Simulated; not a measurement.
# What PBE and G₀W₀@PBE cost for YTlO2

The system is a crystal of composition YTlO2. A run at the G₀W₀@PBE level (4 atoms, 4×4×4 k mesh) needed 2.6 min, on 2 threads of an Intel Xeon Platinum 8375C (Ice Lake). Every run below took under ten minutes.

Cell: 4 atoms, space group R-3m, edges of 6.749 Å, angles of 29.9°, 16.88 Å³ per atom. Single points, run with an electronic-structure code. Settings: no spin polarisation.

| Method | Basis | k mesh | Gap (eV) | Pressure (GPa) | Largest force (eV/Å) | Wall time | Hardware | Notes |
| --- | --- | --- | --- | --- | --- | --- | --- | --- |
| PBE | PAW, 420 eV | 8×8×8 | 1.52 | 2.1 | 0.007 | 3.5 s | 2 threads, Arm Neoverse V1 | also forces, stress and bands on a path |
| r²SCAN | PAW, 500 eV | 8×8×8 | 1.79 | 0.0 | 0.002 | 7.8 s | 2 threads, Arm Neoverse V1 | also forces and stress |
| HSE06 | PAW, 420 eV | 4×4×4 | 2.28 | −0.1 | 0.088 | 22 s | 4 threads, Arm Neoverse N1 | also forces and stress |
| HSE06 | PAW, 420 eV | 6×6×6 | 2.27 | −0.2 | 0.082 | 1.7 min | 4 threads, Arm Neoverse V1 | also forces, stress, bands on a path and fields on a grid |
| PBE0 | PAW, 420 eV | 6×6×6 | 2.94 | −0.2 | 0.069 | 2.7 min | 2 threads, Arm Neoverse V2 | also forces, stress, bands on a path and fields on a grid |
| G₀W₀@HSE06 | PAW, 420 eV | 4×4×4 | 2.40 | – | – | 4.9 min | 2 threads, Intel Xeon Platinum 8375C (Ice Lake) | 253 empty bands; screening to 140 eV; contour deformation |
| G₀W₀@LDA | PAW, 420 eV | 4×4×4 | 2.17 | – | – | 2.6 min | 2 threads, Intel Xeon Platinum 8375C (Ice Lake) | 253 empty bands; screening to 140 eV; contour deformation |
| G₀W₀@PBE | PAW, 420 eV | 4×4×4 | 2.05 | – | – | 2.6 min | 2 threads, Intel Xeon Platinum 8375C (Ice Lake) | 253 empty bands; screening to 140 eV; contour deformation |

No ratio to PBE is drawn for the higher levels, since the runs differ in hardware or settings. The 2.40 eV of G₀W₀@HSE06 is a quasiparticle gap; its starting point has 2.28 eV.

Starting cell: 4 atoms, space group R-3m, edges of 6.816 Å, angles of 29.8°, 17.29 Å³ per atom. Relaxations of cell and atoms, computed with an electronic-structure code. Settings: an 8×8×8 k mesh; no spin polarisation. Hardware for each run: 2 threads of an Arm Neoverse V2.

| Method | Basis | Relaxed volume (Å³/atom) | Gap (eV) | Wall time |
| --- | --- | --- | --- | --- |
| PBEsol | PAW, 420 eV | 16.48 | 1.50 | 18 s |
| r²SCAN | PAW, 500 eV | 16.88 | 1.79 | 25 s |

No ratio is drawn from the two times, since the runs differ in settings.

The G₀W₀@PBE run was launched with `dft run input.yaml --threads 2 --pin off --max-ram 3686MiB --backend cpu --events-out ev --progress --plain --runs-dir out`.

Each time is the wall time of a single run on a shared host, where other jobs can slow it. The times of the program are those of a development build of December 2026. Gaps are read on the k mesh, which can miss the band edges. Results belong to these settings; their convergence is not shown here.
